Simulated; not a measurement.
# What PBEsol and HSE06 cost for Al12SnP11

The system is a supercell of composition Al12SnP11. A run at the HSE06 level (24 atoms, 1×1×1 shifted k mesh) finished in 12 s, on one NVIDIA H100 GPU and 4 threads of an AMD EPYC 7R13 (Zen 3). Every run below took under a minute.

Cell: 24 atoms, edges of 7.736, 7.736 and 11.604 Å, angles of 60°, 20.46 Å³ per atom. Single point with forces, populations and analysis of states, computed with an electronic-structure code. Settings: plane waves to 420 eV with PAW; a 1×1×1 shifted k mesh; spin-polarised; symmetry off. HSE06 took 12 s on one NVIDIA H100 GPU and 4 threads of an AMD EPYC 7R13 (Zen 3). Result: largest force 0.067 eV/Å.

At one k point in this cell, the results of HSE06 may be off.

Starting cell: 24 atoms, edges of 7.736, 7.736 and 11.604 Å, angles of 60°, 20.46 Å³ per atom. Its atoms' positions may differ from those above. Relaxation of the atoms, computed with an electronic-structure code. Further output: populations. Settings: plane waves to 420 eV with PAW; a 1×1×1 shifted k mesh; spin-polarised; symmetry off. PBEsol took 9.5 s on one NVIDIA H100 GPU and 4 threads of an AMD EPYC 7R13 (Zen 3). Result: gap 0.49 eV, net moment 1.00 μB.

The HSE06 run was launched with `dft run in.yaml --threads 4 --pin off --max-ram 61750MiB --runs-dir r --events-out ev --progress --plain --backend cuda --devices 0, --max-vram 37GiB`.

Each time is the wall time of a single run on a shared host, where other jobs can slow it. Other jobs may have used the GPU too. The program was a development build of December 2026, and later builds may differ in speed. With spin, its times can include a search for a lower state. Gaps lie between the cell's highest filled and lowest empty level on the k mesh. The 1×1×1 mesh is coarse, and a denser one would cost more. Results belong to these settings; their convergence is not shown here.
